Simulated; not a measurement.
# Timings for C2HGeTe: HF and r²SCAN

C2HGeTe (SMILES [C]1[CH][Te][Ge]1) has 5 atoms, and is taken here as neutral and with spin multiplicity 2. A run at the r²SCAN-D4/def2-SVP level (91 basis functions) took 1.9 s, on 2 threads of an Intel Xeon 6975P-C (Granite Rapids). Every run below took under ten seconds.

Neighbour distances include: Ge–Te 2.58 Å, C–Te 2.25 Å, Ge–C 1.99 Å, C–C 1.30 Å. Single points, run with an electronic-structure code. Settings: unrestricted. Hardware for each run: 2 threads of an Intel Xeon 6975P-C (Granite Rapids).
- r²SCAN-D4 (def2-SVP, 91 functions; no search from other starts; core potential): 1.9 s; energy −2421.46243 hartree
- HF (STO-3G, 56 functions): 2.9 s; energy −8674.15234 hartree

No cost ratio is given, since the runs differ in settings. ⟨S²⟩ of the unrestricted determinant reaches 1.28, against 0.75 for a pure spin state.

The r²SCAN-D4/def2-SVP run was launched with `dft run input.yaml --threads 2 --pin off --max-ram 4350MiB --events-out events.jsonl --progress --plain --runs-dir runs`.

Times are wall-clock times, each measured once on a host shared with other jobs, which makes it rough. The times of the program are those of a development build of December 2026. Unless noted, its times include a search for a lower state from other starts. Results belong to these settings; their convergence is not shown here.
